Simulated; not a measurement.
# Timings for C4H8BBr: r²SCAN, CCSD(T) and more

C4H8BBr (SMILES CC=CCBBr) has 14 atoms, and is taken here as neutral and with spin multiplicity 1. A run at the CCSD(T)/def2-SVP level (142 basis functions) needed 29 s, on 4 threads of an Arm Neoverse V1. Every run below took under a minute.

Neighbour distances include: B–Br 1.93 Å, C–C 1.34 to 1.52 Å, B–C 1.56 Å, C–H 1.10 Å. Single points, run with an electronic-structure code. Each one ran with 4 threads of an Arm Neoverse V1.

| Method | Basis | Energy (hartree) | Correlation energy (hartree) | Wall time | Notes |
| --- | --- | --- | --- | --- | --- |
| MP2 | def2-TZVPP (315 functions) | −2754.35738 | −1.04726 | 8.1 s | 14 frozen orbitals |
| CCSD(T) | def2-SVP (142 functions) | −2753.75451 | −0.95406 | 29 s | 14 frozen orbitals |

No cost ratio is given, since the runs differ in settings.

Another geometry was used too. Neighbour distances include: B–Br 1.86 Å, C–C 1.32 to 1.51 Å, B–C 1.58 Å, C–H 1.08 to 1.09 Å. Single point, computed with an electronic-structure code. Settings: def2-SVP (142 functions); no search from other starts. r²SCAN-D4 took 1.8 s on 4 threads of an Arm Neoverse V1. Result: energy −2755.68500 hartree.

The CCSD(T)/def2-SVP run was launched with `dft run input.yaml --threads 4 --pin off --max-ram 7830MiB --events-out events.jsonl --progress --plain --runs-dir runs`.

Each time is the wall time of a single run on a host shared with other jobs, which makes it rough. The times of the program are those of a development build of December 2026. Unless noted, its times include a search for a lower state from other starts. Results belong to these settings; their convergence is not shown here.
